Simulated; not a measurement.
# Timings for C2H5AlB: HF and r²SCAN

C2H5AlB (SMILES C=C[BH][AlH+]) has 9 atoms, and is taken here with a charge of +1 and with spin multiplicity 1. A run at the r²SCAN-D4/def2-SVP level (85 basis functions) took 2.6 s, on 2 threads of an Intel Xeon at 2.5 GHz (Skylake/Cascade Lake). Every run below took under ten seconds.

Neighbour distances include: Al–B 2.05 Å, C–C 1.34 Å, B–C 1.54 Å, Al–H 1.55 Å. Single points, computed with an electronic-structure code. Hardware for each run: 2 threads of an Intel Xeon at 2.5 GHz (Skylake/Cascade Lake).

| Method | Basis | Energy (hartree) | Wall time | Notes |
| --- | --- | --- | --- | --- |
| r²SCAN-D4 | def2-SVP (85 functions) | −345.89512 | 2.6 s | no search from other starts |
| HF | STO-3G (29 functions) | −340.88079 | 0.48 s |  |

No cost ratio is given, since the runs differ in settings.

The r²SCAN-D4/def2-SVP run was launched with `dft run input.yaml --threads 2 --pin off --max-ram 4350MiB --events-out events.jsonl --progress --plain --runs-dir runs`.

Each time is the wall time of a single run on a host shared with other jobs, which makes it rough. The program was a development build of December 2026, and later builds may differ in speed. Unless noted, its times include a search for a lower state from other starts. Results belong to these settings; their convergence is not shown here.
